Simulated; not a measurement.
# Timings for GeSiN3H8F: PBE, CCSD(T) and more

GeSiN3H8F (SMILES [NH2][GeH2][NH][SiH](N)F) has 14 atoms, and is taken here as neutral and with spin multiplicity 1. A run at the CCSD(T)/def2-TZVPP level (326 basis functions) needed 7.5 s, on one NVIDIA H100 GPU and 2 threads of an AMD EPYC 7R13 (Zen 3). Every run below took under ten seconds.

Neighbour distances include: Ge–N 1.83 to 1.85 Å, Si–F 1.60 Å, Si–N 1.69 to 1.70 Å, Ge–H 1.53 to 1.54 Å. Single points, computed with an electronic-structure code. Each run used one NVIDIA H100 GPU and 2 threads of an AMD EPYC 7R13 (Zen 3).

| Method | Basis | Energy (hartree) | Correlation energy (hartree) | HOMO–LUMO gap (eV) | Dipole (D) | Wall time | Notes |
| --- | --- | --- | --- | --- | --- | --- | --- |
| PBE-D4 | def2-TZVPP (326 functions) | −2634.94802 | – | 5.59 | 3.29 | 2.5 s | also forces |
| r²SCAN-D4 | def2-TZVPP (326 functions) | −2635.54600 | – | 6.44 | 3.31 | 3.1 s | also forces |
| B3LYP-D4 | def2-TZVPP (326 functions) | −2635.80073 | – | 7.29 | 3.34 | 4.5 s | also forces |
| PBE0-D4 | def2-TZVPP (326 functions) | −2635.04526 | – | 7.86 | – | 2.7 s |  |
| ωB97X-V | def2-TZVPP (326 functions) | −2635.38967 | – | 12.24 | – | 3.9 s |  |
| B2PLYP | def2-TZVPP (326 functions) | −2635.04093 | – | – | – | 2.9 s | 18 frozen orbitals |
| MP2 | def2-QZVPP (627 functions) | −2633.73555 | −1.61556 | – | – | 4.7 s | 18 frozen orbitals |
| CCSD(T) | def2-TZVPP (326 functions) | −2633.40714 | −1.35213 | – | – | 7.5 s | 18 frozen orbitals |

No ratio to PBE-D4/def2-TZVPP is drawn for the higher levels, because of different settings or a GPU on a shared host.

The CCSD(T)/def2-TZVPP run was launched with `dft run in.yaml --threads 2 --pin off --events-out ev --progress --plain --max-ram 20480MiB --backend cuda --devices 0, --max-vram 18GiB`.

Times are wall-clock times, each measured once on a host shared with other jobs, which makes it rough. Other jobs may have used the GPU too. The times of the program are those of a development build of December 2026. Unless noted, its times include a search for a lower state from other starts. The results hold for the settings shown, and need not be converged.
